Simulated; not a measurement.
# Timings for B2SiH4OF: HF and r²SCAN

B2SiH4OF (SMILES BO[SiH]BF) has 9 atoms, and is taken here as neutral and with spin multiplicity 2. A run at the r²SCAN-D4/def2-SVP level (94 basis functions) finished in 2.7 s, on 2 threads of an Arm Neoverse V2.

Neighbour distances include: Si–O 1.62 Å, B–Si 1.89 Å, B–F 1.36 Å, B–O 1.31 Å. Single points, run with an electronic-structure code. Settings: unrestricted. Each one ran with 2 threads of an Arm Neoverse V2.
- r²SCAN-D4 (def2-SVP, 94 functions; no search from other starts): 2.7 s; energy −516.29995 hartree
- HF (STO-3G, 33 functions): 0.16 s; energy −508.60020 hartree

No cost ratio is given, since the runs differ in settings.

The r²SCAN-D4/def2-SVP run was launched with `dft run input.yaml --threads 2 --pin off --max-ram 4350MiB --events-out events.jsonl --progress --plain --runs-dir runs`.

Times are wall-clock times, each measured once on a shared host, where other jobs can slow it. The times of the program are those of a development build of December 2026. Unless noted, its times include a search for a lower state from other starts. Results belong to these settings; their convergence is not shown here.
